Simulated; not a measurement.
# Timings for C4H5BrF2O: r²SCAN and PBE0

C4H5BrF2O (SMILES CC(F)(CF)C(=O)Br) has 13 atoms, and is taken here as neutral and with spin multiplicity 3, which need not be its ground state. A run at the PBE0/def2-SVPD level (230 basis functions) took 18 s, on 4 threads of an Arm Neoverse V1.

Neighbour distances include: C–Br 1.95 Å, C–F 1.36 to 1.37 Å, C–O 1.18 Å, C–C 1.51 to 1.54 Å. Single point, run with an electronic-structure code. Settings: def2-SVPD (230 functions); unrestricted. PBE0 took 18 s on 4 threads of an Arm Neoverse V1. Result: energy −3002.99198 hartree.

Another geometry was used too. Neighbour distances include: C–Br 1.94 Å, C–F 1.36 to 1.38 Å, C–O 1.18 Å, C–C 1.52 to 1.54 Å. Single point, computed with an electronic-structure code. Settings: def2-SVP (155 functions); unrestricted; no search from other starts. r²SCAN-D4 took 5.1 s on 4 threads of an Arm Neoverse V1. Result: energy −3003.49233 hartree.

The PBE0/def2-SVPD run was launched with `dft run input.yaml --threads 4 --pin off --max-ram 7830MiB --events-out events.jsonl --progress --plain --runs-dir runs`.

Each time is the wall time of a single run on a shared host, where other jobs can slow it. The times of the program are those of a development build of December 2026. Unless noted, its times include a search for a lower state from other starts. The results hold for the settings shown, and need not be converged.
